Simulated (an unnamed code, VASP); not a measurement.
# What PBE and r²SCAN cost for CaPd3Al

The system is a crystal of composition CaPd3Al. A run at the r²SCAN level (5 atoms, 6×6×6 k mesh) finished in 2.3 min in VASP, with 1 MPI rank on an Intel Xeon Platinum 8481C (Sapphire Rapids).

Starting cell: 5 atoms, space group Pm-3m, edges of 4.285 Å, angles of 90°, 15.74 Å³ per atom. Relaxation of cell and atoms, run with the unnamed code. Settings: plane waves to 420 eV with PAW; a 4×4×4 k mesh; no spin polarisation; PBE. Result: relaxed volume 23.16 Å³/atom, no gap.

Another cell: 5 atoms, space group Pm-3m, edges of 4.017 Å, angles of 90°, 12.96 Å³ per atom. Single point with fields on a grid, run with VASP 6.6.1. Settings: plane waves to 550 eV with PAW (Al, Ca_sv, Pd); a 6×6×6 k mesh; no spin polarisation. r²SCAN took 2.3 min with 1 MPI rank on an Intel Xeon Platinum 8481C (Sapphire Rapids). Result: no gap, pressure 95.5 GPa.

The time of r²SCAN includes a first step with PBE, which took 33 s.

Each step of the r²SCAN run was launched with `mpirun -np 1 vasp_std > vasp.out`.

Each time is the wall time of a single run on a host shared with other jobs, which makes it rough. The unnamed code was a development build of December 2026. The results hold for the settings shown, and need not be converged.
